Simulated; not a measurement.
Timings for SrZnSe2: PBE and r²SCAN

The system is a crystal of composition SrZnSe2. A run at the r²SCAN level (4 atoms, 6×6×4 k mesh) took 11 s, on 2 threads of an Arm Neoverse V1. Every run below took under a minute.

Cell: 4 atoms, space group P4/mmm, edges of 4.178, 4.178 and 5.903 Å, angles of 90°, 25.76 Å³ per atom. Single points with forces, stress and bands on a path, computed with an electronic-structure code. Settings: a 6×6×4 k mesh; no spin polarisation. Each run used 2 threads of an Arm Neoverse V1.

Method  Basis        Gap (eV)  Pressure (GPa)  Wall time  Notes
PBE     PAW, 420 eV  none      1.1             7.5 s      also fields on a grid
r²SCAN  PAW, 500 eV  none      0.0             11 s

No ratio is drawn from the two times, since the runs differ in settings.

Starting cell: 4 atoms, space group P4/mmm, edges of 4.208, 4.208 and 5.947 Å, angles of 90°, 26.33 Å³ per atom. Relaxation of cell and atoms, computed with an electronic-structure code. Settings: plane waves to 500 eV with PAW; a 6×6×4 k mesh; no spin polarisation. r²SCAN took 30 s on 2 threads of an Arm Neoverse V1. Result: relaxed volume 25.76 Å³/atom, no gap.

The r²SCAN (single point) run was launched with:
    dft run input.yaml --threads 2 --pin off --max-ram 2211MiB --backend cpu --events-out ev --progress --plain --runs-dir out

Each time is the wall time of a single run on a shared host, where other jobs can slow it. The times of the program are those of a development build of December 2026. Results belong to these settings; their convergence is not shown here.
